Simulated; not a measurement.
# The cost of calculations on C6H6N2

C6H6N2 (SMILES C#Cc1[nH]ccc1N) has 14 atoms, and is taken here as neutral and with spin multiplicity 1. A run at the CCSD(T)/def2-SVP level (142 basis functions) needed 73 s, on 2 threads of an Intel Xeon at 2.5 GHz (Skylake/Cascade Lake).

Neighbour distances: C–N 1.35 to 1.39 Å, C–C 1.22 to 1.42 Å, N–H 1.01 Å, C–H 1.07 to 1.09 Å. Single points, run with an electronic-structure code. Each run used 2 threads of an Intel Xeon at 2.5 GHz (Skylake/Cascade Lake).

| Method | Basis | Energy (hartree) | Correlation energy (hartree) | Wall time | Notes |
| --- | --- | --- | --- | --- | --- |
| MP2 | def2-TZVPP (332 functions) | −340.99178 | −1.34695 | 40 s | 8 frozen orbitals |
| CCSD(T) | def2-SVP (142 functions) | −340.45642 | −1.19051 | 73 s | 8 frozen orbitals |

No ratio is drawn from the two times, since the runs differ in settings.

Another geometry was used too. Neighbour distances: C–N 1.35 to 1.39 Å, C–C 1.20 to 1.41 Å, N–H 1.01 Å, C–H 1.05 to 1.07 Å. Single point, run with an electronic-structure code. Settings: def2-SVP (142 functions); no search from other starts. r²SCAN-D4 took 6.3 s on 2 threads of an Intel Xeon at 2.5 GHz (Skylake/Cascade Lake). Result: energy −341.23180 hartree, HOMO–LUMO gap 3.95 eV.

The CCSD(T)/def2-SVP run was launched with `dft run input.yaml --threads 2 --pin off --max-ram 5220MiB --events-out events.jsonl --progress --plain --runs-dir runs`.

Times are wall-clock times, each measured once on a host shared with other jobs, which makes it rough. The program was a development build of December 2026, and later builds may differ in speed. Unless noted, its times include a search for a lower state from other starts. The results hold for the settings shown, and need not be converged.
